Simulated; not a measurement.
How long does r²SCAN take for HfS3?

The system is a crystal of composition HfS3. A relaxation of cell and atoms at the r²SCAN+rVV10 level (8 atoms, 4×4×4 k mesh) took 57 s, on 4 threads of an Arm Neoverse V1. Every run below took under a minute.

Starting cell: 8 atoms, space group R-3m, edges of 7.564 Å, angles of 48.8°, 28.07 Å³ per atom. Relaxation of cell and atoms, computed with an electronic-structure code. Settings: plane waves to 500 eV with PAW; a 4×4×4 k mesh; no spin polarisation. r²SCAN+rVV10 took 57 s on 4 threads of an Arm Neoverse V1. Result: relaxed volume 28.70 Å³/atom, no gap.

Starting cell: 8 atoms, space group R-3, edges of 6.518 Å, angles of 53.9°, 20.99 Å³ per atom. Relaxation of cell and atoms, run with an electronic-structure code. Settings: plane waves to 420 eV with PAW; a 4×4×4 k mesh; no spin polarisation. PBEsol took 17 s on 4 threads of an Arm Neoverse V1. Result: relaxed volume 21.05 Å³/atom, no gap.

The r²SCAN+rVV10 run was launched with:
    dft run input.yaml --threads 4 --pin off --max-ram 4608MiB --backend cpu --events-out ev --progress --plain --runs-dir out

Each time is the wall time of a single run on a shared host, where other jobs can slow it. The program was a development build of December 2026, and later builds may differ in speed. Results belong to these settings; their convergence is not shown here.
